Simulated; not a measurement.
# Timings for InSi2HF2: HF and r²SCAN

InSi2HF2 (SMILES F[SiH]=[Si-][In+][F]) has 6 atoms, and is taken here as neutral and with spin multiplicity 1. A run at the r²SCAN-D4/def2-SVP level (95 basis functions) needed 1.7 s, on 1 thread of an Intel Xeon 6975P-C (Granite Rapids).

Neighbour distances include: In–Si 2.94 Å, In–F 2.11 Å, Si–Si 2.20 Å, Si–F 1.65 Å. Single points, computed with an electronic-structure code. Each run used 1 thread of an Intel Xeon 6975P-C (Granite Rapids).

| Method | Basis | Energy (hartree) | HOMO–LUMO gap (eV) | Wall time | Notes |
| --- | --- | --- | --- | --- | --- |
| r²SCAN-D4 | def2-SVP (95 functions) | −969.00511 | 1.07 | 1.7 s | no search from other starts; core potential |
| HF | STO-3G (56 functions) | −6450.53944 | – | 0.74 s |  |

No ratio is drawn from the two times, since the runs differ in settings.

The r²SCAN-D4/def2-SVP run was launched with `dft run input.yaml --threads 1 --pin off --max-ram 2610MiB --events-out events.jsonl --progress --plain --runs-dir runs`.

Each time is the wall time of a single run on a shared host, where other jobs can slow it. The program was a development build of December 2026, and later builds may differ in speed. Unless noted, its times include a search for a lower state from other starts. The results hold for the settings shown, and need not be converged.
